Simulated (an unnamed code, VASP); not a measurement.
# Hg10Cd5Te15: results and run times by method

The system is an interface cell of composition Hg10Cd5Te15. A run at the HSE06 level (30 atoms, 4×4×1 k mesh) needed 51 s in the unnamed code, on one NVIDIA GB200 GPU and 8 threads of an Arm Neoverse V2.

Cell: 30 atoms, edges of 4.589, 4.589 and 56.407 Å, angles of 90°, 90° and 120°. Single point with forces, populations and analysis of states, computed with the unnamed code. Settings: plane waves to 420 eV with PAW; a 4×4×1 k mesh; no spin polarisation. HSE06 took 51 s on one NVIDIA GB200 GPU and 8 threads of an Arm Neoverse V2. Result: gap 0.22 eV, largest force 0.055 eV/Å.

The cell is the same as above. Single point with forces and stress, run with VASP 6.6.1. Settings: plane waves to 400 eV with PAW (Cd, Hg, Te); a 6×6×1 k mesh; no spin polarisation. PBEsol result: no gap, largest force 0.006 eV/Å.

The HSE06 run was launched with `dft run in.yaml --threads 8 --pin off --max-ram 118750MiB --runs-dir r --events-out ev --progress --plain --backend cuda --devices 0, --max-vram 170GiB`.

Each time is the wall time of a single run on a host shared with other jobs, which makes it rough. Other jobs may have used the GPU too. The unnamed code was a development build of December 2026, and later builds may differ in speed. Gaps lie between the cell's highest filled and lowest empty level on the k mesh. Results belong to these settings; their convergence is not shown here.
